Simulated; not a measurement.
# What r²SCAN and CCSD(T) cost for C3H4O4S

C3H4O4S (SMILES O=C1COS(=O)(=O)C1) has 12 atoms, and is taken here as neutral and with spin multiplicity 1. A run at the CCSD(T)/def2-SVP level (136 basis functions) finished in 36 s, on 4 threads of an Arm Neoverse V1.

Neighbour distances include: S–O 1.45 to 1.66 Å, C–S 1.81 Å, C–O 1.20 to 1.42 Å, C–C 1.53 to 1.54 Å. Single points, computed with an electronic-structure code. Each run used 4 threads of an Arm Neoverse V1.

| Method | Basis | Energy (hartree) | Correlation energy (hartree) | Wall time | Notes |
| --- | --- | --- | --- | --- | --- |
| MP2 | def2-TZVPP (315 functions) | −814.65197 | −1.60473 | 9.3 s | 12 frozen orbitals |
| CCSD(T) | def2-SVP (136 functions) | −813.68573 | −1.34557 | 36 s | 12 frozen orbitals |

No cost ratio is given, since the runs differ in settings.

Another geometry was used too. Neighbour distances include: S–O 1.42 to 1.62 Å, C–S 1.82 Å, C–O 1.20 to 1.40 Å, C–C 1.50 to 1.53 Å. Single point, computed with an electronic-structure code. Settings: def2-SVP (136 functions); no search from other starts. r²SCAN-D4 took 2.2 s on 4 threads of an Arm Neoverse V1. Result: energy −815.05055 hartree.

The CCSD(T)/def2-SVP run was launched with `dft run input.yaml --threads 4 --pin off --max-ram 7830MiB --events-out events.jsonl --progress --plain --runs-dir runs`.

Each time is the wall time of a single run on a host shared with other jobs, which makes it rough. The program was a development build of December 2026, and later builds may differ in speed. Unless noted, its times include a search for a lower state from other starts. The results hold for the settings shown, and need not be converged.
